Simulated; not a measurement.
# How long does CCSD(T) take for C3H5BrO?

C3H5BrO (SMILES CC=C(O)Br) has 10 atoms, and is taken here as neutral and with spin multiplicity 1. A run at the CCSD(T)/def2-TZVPP level (242 basis functions) took 3.8 min, on 4 threads of an Arm Neoverse V2. Every run below took under five minutes.

Neighbour distances include: C–Br 1.90 Å, C–O 1.35 Å, C–C 1.32 to 1.49 Å, O–H 0.96 Å. Single points, run with an electronic-structure code. Each one ran with 4 threads of an Arm Neoverse V2.

| Method | Basis | Energy (hartree) | Correlation energy (hartree) | HOMO–LUMO gap (eV) | Dipole (D) | Wall time | Notes |
| --- | --- | --- | --- | --- | --- | --- | --- |
| PBE-D4 | def2-TZVPP (242 functions) | −2766.15090 | – | 4.37 | 0.68 | 2.3 s | also forces |
| r²SCAN-D4 | def2-TZVPP (242 functions) | −2766.64292 | – | 4.84 | 0.72 | 4.9 s | also forces |
| PBE0-D4 | def2-TZVPP (242 functions) | −2766.24992 | – | 6.57 | – | 3.0 s |  |
| ωB97M-V | def2-TZVPP (242 functions) | −2766.54054 | – | 10.77 | 0.60 | 12 s | also forces |
| ωB97X-V | def2-TZVPP (242 functions) | −2766.46708 | – | 11.08 | – | 7.5 s |  |
| B2PLYP | def2-TZVPP (242 functions) | −2766.22321 | – | – | – | 6.0 s | 13 frozen orbitals |
| MP2 | def2-QZVPP (467 functions) | −2765.28318 | −1.38202 | – | – | 26 s | 13 frozen orbitals |
| CCSD(T) | def2-TZVPP (242 functions) | −2764.92603 | −1.08301 | – | – | 3.8 min | 13 frozen orbitals |

At the same numerical settings on the same kind of machine, r²SCAN-D4/def2-TZVPP took about 2.2 times as long as PBE-D4/def2-TZVPP, and ωB97M-V/def2-TZVPP about 5.1 times. No ratio to PBE-D4/def2-TZVPP is drawn for the other higher levels, since the runs differ in settings.

The CCSD(T)/def2-TZVPP run was launched with `dft run in.yaml --threads 4 --pin off --events-out ev --progress --plain --max-ram 10444MiB`.

Times are wall-clock times, each measured once on a shared host, where other jobs can slow it. The program was a development build of December 2026, and later builds may differ in speed. Unless noted, its times include a search for a lower state from other starts. Results belong to these settings; their convergence is not shown here.
